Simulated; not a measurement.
# Timings for Hf32CuO64: PBE, HSE06 and more

The system is a supercell of composition Hf32CuO64 with a charge of +1 per cell. A run at the HSE06 level (97 atoms, 1×1×1 k mesh) finished in 24 s, on one NVIDIA H100 GPU and 4 threads of an AMD EPYC 7R13 (Zen 3). Every run below took under a minute.

Cell: 97 atoms, edges of 10.323, 10.425 and 10.705 Å, angles of 90°, 99.7° and 90°, 11.71 Å³ per atom. Single points with forces, run with an electronic-structure code. Settings: no spin polarisation. Hardware for each run: one NVIDIA H100 GPU and 4 threads of an AMD EPYC 7R13 (Zen 3).

| Method | Basis | k mesh | Gap (eV) | Largest force (eV/Å) | Wall time |
| --- | --- | --- | --- | --- | --- |
| PBE | PAW (an earlier set), 420 eV | 1×1×1 shifted | 3.22 | 0.025 | 3.9 s |
| r²SCAN | PAW (an earlier set), 500 eV | 1×1×1 | 3.42 | 0.249 | 3.7 s |
| HSE06 | PAW (an earlier set), 420 eV | 1×1×1 | 4.71 | 0.271 | 24 s |

No ratio to PBE is drawn for r²SCAN or HSE06, since the runs differ in settings.

Each time is the wall time of a single run on a host shared with other jobs, which makes it rough. Other jobs may have used the GPU too. The times of the program are those of a development build of December 2026. Gaps lie between the cell's highest filled and lowest empty level on the k mesh. The results hold for the settings shown, and need not be converged.
